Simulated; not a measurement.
# Timings for CH4AuO: r²SCAN and PBE0

CH4AuO (SMILES [CH3][Au-][OH]) has 7 atoms, and is taken here with a charge of −1 and with spin multiplicity 3, which need not be its ground state. A run at the PBE0/def2-TZVPD level (156 basis functions) needed 13 s, on 2 threads of an Arm Neoverse V2. Every run below took under a minute.

Neighbour distances: Au–O 2.07 Å, Au–C 2.04 Å, O–H 0.96 Å, C–H 1.11 Å. Single point, run with an electronic-structure code. Settings: def2-TZVPD (156 functions); unrestricted; core potential. PBE0 took 13 s on 2 threads of an Arm Neoverse V2. Result: energy −251.30118 hartree.

Another geometry was used too. Neighbour distances: Au–O 2.07 Å, Au–C 2.04 Å, O–H 0.96 Å, C–H 1.10 Å. Single point, computed with an electronic-structure code. Settings: def2-SVPD (110 functions); unrestricted; no search from other starts; core potential. r²SCAN-D4 took 3.9 s on 2 threads of an Arm Neoverse V2. Result: energy −251.29167 hartree.

The PBE0/def2-TZVPD run was launched with `dft run input.yaml --threads 2 --pin off --max-ram 4350MiB --events-out events.jsonl --progress --plain --runs-dir runs`.

Times are wall-clock times, each measured once on a host shared with other jobs, which makes it rough. The program was a development build of December 2026, and later builds may differ in speed. Unless noted, its times include a search for a lower state from other starts. Results belong to these settings; their convergence is not shown here.
